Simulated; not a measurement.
The cost of calculations on CH8AlN2

CH8AlN2 (SMILES C=[NH+][AlH2-][NH3+]) has 12 atoms, and is taken here with a charge of +1 and with spin multiplicity 1. A run at the r²SCAN-D4/def2-SVP level (100 basis functions) finished in 0.72 s, on 2 threads of an Intel Xeon 6975P-C (Granite Rapids). Every run below took under ten seconds.

Neighbour distances include: Al–N 1.99 to 2.00 Å, C–N 1.26 Å, Al–H 1.53 Å, N–H 1.02 to 1.03 Å. Single points, computed with an electronic-structure code. Each run used 2 threads of an Intel Xeon 6975P-C (Granite Rapids).

Method     Basis                     Energy (hartree)  HOMO–LUMO gap (eV)  Wall time  Notes
r²SCAN-D4  def2-SVP (100 functions)  −394.34410        3.92                0.72 s     no search from other starts
HF         STO-3G (32 functions)     −388.47177        –                   0.10 s

No cost ratio is given, since the runs differ in settings.

The r²SCAN-D4/def2-SVP run was launched with:
    dft run input.yaml --threads 2 --pin off --max-ram 4350MiB --events-out events.jsonl --progress --plain --runs-dir runs

Times are wall-clock times, each measured once on a host shared with other jobs, which makes it rough. The program was a development build of December 2026, and later builds may differ in speed. Unless noted, its times include a search for a lower state from other starts. The results hold for the settings shown, and need not be converged.
